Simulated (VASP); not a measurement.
# The cost of calculations on Be2TlF5

The system is a crystal of composition Be2TlF5. A run at the r²SCAN level (16 atoms, 6×6×2 k mesh) finished in 16 min in VASP, with 1 MPI rank on an Intel Xeon Platinum 8488C (Sapphire Rapids).

Cell: 16 atoms, space group C2/c, edges of 4.641, 4.641 and 12.206 Å, angles of 91.3°, 91.3° and 59.8°, 14.19 Å³ per atom. Single points with forces, stress and field gradients, computed with VASP 6.6.1. Settings: a 6×6×2 k mesh; no spin polarisation.

| Method | Basis | Gap (eV) | Pressure (GPa) | Largest force (eV/Å) | Wall time | Hardware |
| --- | --- | --- | --- | --- | --- | --- |
| PBE-D3(BJ) | PAW (Be, F, Tl_d), 520 eV | 4.75 | 2.5 | 0.130 | 8.8 min | 1 MPI rank, Intel Xeon Platinum 8375C (Ice Lake) |
| r²SCAN | PAW (Be, F, Tl_d), 580 eV | 5.11 | −0.1 | 0.122 | 16 min | 1 MPI rank, Intel Xeon Platinum 8488C (Sapphire Rapids) |

No cost ratio is given, since the runs differ in hardware and settings. The time of r²SCAN includes a first step with PBE, which took 4.3 min.

Each step of the r²SCAN run was launched with `mpirun -np 1 vasp_std > vasp.out`.

Times are wall-clock times, each measured once on a shared host, where other jobs can slow it. Gaps are read on the k mesh, which can miss the band edges. The results hold for the settings shown, and need not be converged.
